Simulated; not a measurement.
Timings for RbCuCl3: PBE, HSE06 and more

The system is a crystal of composition RbCuCl3. A run at the HSE06 level (20 atoms, 2×1×2 k mesh) finished in 2.8 min, on 8 threads of an Arm Neoverse V2.

Cell: 20 atoms, space group Pbcn, edges of 6.971, 11.929 and 6.164 Å, angles of 90°, 25.63 Å³ per atom. Single points with forces, stress and populations, run with an electronic-structure code. Settings: spin-polarised.

Method  Basis        k mesh  Gap (eV)  Pressure (GPa)  Largest force (eV/Å)  Net moment (μB)  Wall time  Hardware                                        Notes
PBE     PAW, 420 eV  4×2×4   0.41      1.1             0.141                 0.00             62 s       8 threads, Arm Neoverse V1
r²SCAN  PAW, 500 eV  4×2×4   0.85      −0.2            0.120                 0.00             40 s       8 threads, Intel Xeon 6975P-C (Granite Rapids)
HSE06   PAW, 420 eV  2×1×2   –         0.5             0.157                 4.00             2.8 min    8 threads, Arm Neoverse V2                      also fields on a grid

No ratio to PBE is drawn for r²SCAN or HSE06, since the runs differ in hardware and settings.

The starting cell is the same as above. Relaxation of cell and atoms, computed with an electronic-structure code. Settings: plane waves to 500 eV with PAW (an earlier set); a 5×3×5 k mesh; no spin polarisation. r²SCAN took 76 s on 6 threads of an AMD EPYC 9R45 (Zen 5). Result: relaxed volume 25.45 Å³/atom, no gap.

The HSE06 run was launched with:
    dft run input.yaml --threads 8 --pin off --max-ram 24576MiB --backend cpu --events-out ev --progress --plain --runs-dir out

Each time is the wall time of a single run on a host shared with other jobs, which makes it rough. The program was a development build of December 2026, and later builds may differ in speed. With spin, its times can include a search for a lower state. Gaps are read on the k mesh, which can miss the band edges. Some runs may not have reached the lowest state. Results belong to these settings; their convergence is not shown here.
